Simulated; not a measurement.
# How long does HSE06 take for Ca31MoF64?

The system is a supercell of composition Ca31MoF64 with a charge of +2 per cell. A run at the HSE06 level (96 atoms, 1×1×1 shifted k mesh) took 45 s, on one NVIDIA GB200 GPU and 8 threads of an Arm Neoverse V2.

Cell: 96 atoms, edges of 10.843 Å, angles of 90°, 13.28 Å³ per atom. Single point with forces, populations and analysis of states, run with an electronic-structure code. Settings: plane waves to 420 eV with PAW; a 1×1×1 shifted k mesh; no spin polarisation; symmetry off. HSE06 took 45 s on one NVIDIA GB200 GPU and 8 threads of an Arm Neoverse V2. Result: gap 2.21 eV, largest force 0.136 eV/Å.

Starting cell: 96 atoms, edges of 10.843 Å, angles of 90°, 13.28 Å³ per atom. Its atoms' positions may differ from those above. Relaxation of the atoms, computed with an electronic-structure code. Further output: populations. Settings: plane waves to 420 eV with PAW; a 1×1×1 shifted k mesh; no spin polarisation; symmetry off. PBEsol took 8.0 s on one NVIDIA GB200 GPU and 8 threads of an Arm Neoverse V2. Result: no gap.

The HSE06 run was launched with `dft run in.yaml --threads 8 --pin off --max-ram 118750MiB --runs-dir r --events-out ev --progress --plain --backend cuda --devices 0, --max-vram 170GiB`.

Each time is the wall time of a single run on a host shared with other jobs, which makes it rough. Other jobs may have used the GPU too. The times of the program are those of a development build of December 2026. Gaps lie between the cell's highest filled and lowest empty level on the k mesh. The 1×1×1 mesh is coarse, and a denser one would cost more. The results hold for the settings shown, and need not be converged.
